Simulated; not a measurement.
# How long does CCSD(T) take for Cd2O2?

Cd2O2 has 4 atoms, and is taken here with a charge of +1 and with spin multiplicity 2. A run at the CCSD(T)/def2-SVP level (90 basis functions) needed 49 s, on 4 threads of an Arm Neoverse V1, building on an earlier run. Every run below took under a minute.

Neighbour distances: Cd–O 2.36 to 2.42 Å, O–O 1.26 Å. Single points, run with an electronic-structure code. Settings: unrestricted; no search from other starts; core potential; started from an earlier run. Hardware for each run: 4 threads of an Arm Neoverse V1.
- BLYP-D4 (def2-TZVP, 142 functions): 6.0 s; energy −485.61271 hartree
- PBE-D4 (def2-TZVP, 142 functions; also forces): 3.9 s; energy −485.54598 hartree
- r²SCAN-D4 (def2-TZVP, 142 functions): 5.5 s; energy −485.71106 hartree
- HF (def2-TZVP, 142 functions): 3.3 s; energy −483.18967 hartree
- PBE0-D4 (def2-TZVP, 142 functions): 2.9 s; energy −485.49486 hartree
- CCSD(T) (def2-SVP, 90 functions; 2 frozen orbitals): 49 s; energy −483.96331 hartree, correlation energy −1.03411 hartree

No ratio to PBE-D4/def2-TZVP is drawn for r²SCAN-D4/def2-TZVP, PBE0-D4/def2-TZVP or CCSD(T)/def2-SVP, since the runs differ in settings. ⟨S²⟩ of the unrestricted determinant reaches 1.78, against 0.75 for a pure spin state.

The CCSD(T)/def2-SVP run was launched with `dft run in.yaml --threads 4 --pin off --events-out ev --progress --plain --max-ram 3916MiB`.

Each time is the wall time of a single run on a host shared with other jobs, which makes it rough. The program was a development build of December 2026, and later builds may differ in speed. The results hold for the settings shown, and need not be converged.
